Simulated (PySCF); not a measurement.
# What PBE and B3LYP cost for C3H7NSi

C3H7NSi (SMILES [H]N=CC1C[SiH2]1) has 12 atoms, and is taken here as neutral and with spin multiplicity 1. An NMR calculation at the B3LYP/pcSseg-2 level (285 basis functions) finished in 59 s in PySCF, on 1 thread of an Arm Neoverse V1. Every run below took under five minutes.

Neighbour distances include: Si–C 1.85 to 1.89 Å, C–N 1.27 Å, C–C 1.48 to 1.54 Å, Si–H 1.48 Å. NMR calculations, computed with PySCF 2.14.0 (with in-house routines). Settings: pcSseg-2 (285 functions); density fitting. Each one ran with 1 thread of an Arm Neoverse V1.

| Method | Mean C shielding (ppm) | Mean H shielding (ppm) | HOMO–LUMO gap (eV) | Wall time |
| --- | --- | --- | --- | --- |
| KT2 | 117.7 | 27.55 | 4.46 | 56 s |
| PBE | 110.5 | 27.43 | 4.33 | 61 s |
| B3LYP | 110.6 | 27.75 | 6.02 | 59 s |
| LC-ωPBE | 119.1 | 27.63 | 11.07 | 63 s |
| PBE0 | 115.9 | 27.55 | 6.44 | 38 s |

With matching settings and hardware, B3LYP took about as long as PBE. No ratio to PBE is drawn for LC-ωPBE or PBE0, because of possibly different loads on the hosts.

Each time is the wall time of a single run on a shared host, where other jobs can slow it. Results belong to these settings; their convergence is not shown here.
